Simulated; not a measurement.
# CH8InNOSi: results and run times by method

CH8InNOSi (SMILES [CH3][In]([NH2])[O][SiH3]) has 13 atoms, and is taken here as neutral and with spin multiplicity 1. A run at the CCSD(T)/def2-TZVPP level (297 basis functions) finished in 4.3 s, on one NVIDIA H100 GPU and 2 threads of an AMD EPYC 7R13 (Zen 3). Every run below took under ten seconds.

Neighbour distances include: In–O 2.00 Å, In–N 2.01 Å, In–C 2.12 Å, Si–O 1.62 Å. Single points, computed with an electronic-structure code. Settings: core potential. Each one ran with one NVIDIA H100 GPU and 2 threads of an AMD EPYC 7R13 (Zen 3).

| Method | Basis | Energy (hartree) | Correlation energy (hartree) | HOMO–LUMO gap (eV) | Dipole (D) | Wall time | Notes |
| --- | --- | --- | --- | --- | --- | --- | --- |
| LDA | def2-TZVPP (297 functions) | −649.78699 | – | 4.15 | – | 1.6 s |  |
| BLYP-D4 | def2-TZVPP (297 functions) | −652.58421 | – | 4.08 | – | 1.7 s |  |
| B97M-V | def2-TZVPP (297 functions) | −652.56790 | – | 4.54 | – | 2.9 s |  |
| r²SCAN-D4 | def2-TZVPP (297 functions) | −652.62539 | – | 4.75 | 3.60 | 2.6 s | also forces |
| HSE06-D4 | def2-TZVPP (297 functions) | −652.33913 | – | 5.60 | – | 1.6 s |  |
| PBE0-D4 | def2-TZVPP (297 functions) | −652.35675 | – | 6.37 | – | 1.7 s |  |
| r²SCAN0-D4 | def2-TZVPP (297 functions) | −652.56471 | – | 6.75 | – | 1.6 s |  |
| B2PLYP | def2-TZVPP (297 functions) | −652.20832 | – | – | – | 2.5 s | 12 frozen orbitals |
| MP2 | def2-QZVPP (563 functions) | −651.45373 | −1.29892 | – | – | 3.4 s | 12 frozen orbitals |
| RPA@PBE | def2-TZVPP (297 functions) | −651.73490 | −1.67546 | – | – | 3.9 s | 12 frozen orbitals |
| CCSD(T) | def2-TZVPP (297 functions) | −651.25992 | −1.12515 | – | – | 4.3 s | 12 frozen orbitals |

No ratio to LDA/def2-TZVPP is drawn for the higher levels, because of different settings or a GPU on a shared host.

The CCSD(T)/def2-TZVPP run was launched with `dft run in.yaml --threads 2 --pin off --events-out ev --progress --plain --max-ram 22528MiB --backend cuda --devices 0, --max-vram 18GiB`.

Each time is the wall time of a single run on a host shared with other jobs, which makes it rough. Other jobs may have used the GPU too. The program was a development build of December 2026, and later builds may differ in speed. Unless noted, its times include a search for a lower state from other starts. Results belong to these settings; their convergence is not shown here.
